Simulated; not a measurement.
# CH5S2 at 6 levels of theory: results, times and hardware

CH5S2 has 8 atoms, and is taken here with a charge of +1 and with spin multiplicity 1. A run at the CCSD(T)/def2-TZVPP level (185 basis functions) finished in 45 s, on 2 threads of an Arm Neoverse V1.

Neighbour distances: C–S 1.61 Å, S–H 1.34 to 1.35 Å, C–H 1.08 to 1.09 Å. No bond of normal length joins CH3S and H2S, which come within 2.97 Å. Single points, computed with an electronic-structure code. Settings: def2-TZVPP (185 functions). Hardware for each run: 2 threads of an Arm Neoverse V1.

| Method | Energy (hartree) | Correlation energy (hartree) | HOMO–LUMO gap (eV) | Wall time | Notes |
| --- | --- | --- | --- | --- | --- |
| PBE-D4 | −836.82439 | – | – | 1.9 s |  |
| r²SCAN-D4 | −837.13649 | – | – | 4.5 s |  |
| B3LYP-D4 | −837.26567 | – | – | 3.0 s |  |
| PBE0-D4 | −836.88743 | – | 3.84 | 2.6 s |  |
| ωB97M-V | −837.13353 | – | – | 9.0 s |  |
| CCSD(T) | −836.17800 | −0.60565 | – | 45 s | 11 frozen orbitals |

On like hardware and at like settings, r²SCAN-D4 took about 2.4 times as long as PBE-D4, ωB97M-V about 4.7 times and CCSD(T) about 24 times.

The CCSD(T) run was launched with `dft run in.yaml --threads 2 --pin off --events-out ev --progress --plain --max-ram 4352MiB`.

Times are wall-clock times, each measured once on a host shared with other jobs, which makes it rough. The program was a development build of December 2026, and later builds may differ in speed. Unless noted, its times include a search for a lower state from other starts. The results hold for the settings shown, and need not be converged.
